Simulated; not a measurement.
How long does CCSD(T) take for C3H11GaSSi?

C3H11GaSSi (SMILES C[S+]1C[SiH2][CH2][GaH2-]1) has 17 atoms, and is taken here as neutral and with spin multiplicity 1. A run at the CCSD(T)/def2-SVP level (165 basis functions) took 52 s, on 4 threads of an Arm Neoverse V1. Every run below took under a minute.

Neighbour distances include: Ga–S 2.62 Å, Ga–C 2.03 Å, C–S 1.82 to 1.84 Å, Si–C 1.86 to 1.92 Å. Single points, computed with an electronic-structure code. Each run used 4 threads of an Arm Neoverse V1.

Method   Basis                       Energy (hartree)  Correlation energy (hartree)  Wall time  Notes
MP2      def2-TZVPP (379 functions)  −2730.87041       −1.07660                      15 s       22 frozen orbitals
CCSD(T)  def2-SVP (165 functions)    −2730.16489       −0.99256                      52 s       22 frozen orbitals

No ratio is drawn from the two times, since the runs differ in settings.

Another geometry was used too. Neighbour distances include: Ga–S 2.49 Å, Ga–C 2.04 Å, C–S 1.81 to 1.82 Å, Si–C 1.90 to 1.93 Å. Single point, run with an electronic-structure code. Settings: def2-SVP (165 functions); no search from other starts. r²SCAN-D4 took 2.8 s on 4 threads of an Arm Neoverse V1. Result: energy −2732.80112 hartree.

The CCSD(T)/def2-SVP run was launched with:
    dft run input.yaml --threads 4 --pin off --max-ram 7830MiB --events-out events.jsonl --progress --plain --runs-dir runs

Each time is the wall time of a single run on a host shared with other jobs, which makes it rough. The program was a development build of December 2026, and later builds may differ in speed. Unless noted, its times include a search for a lower state from other starts. The results hold for the settings shown, and need not be converged.
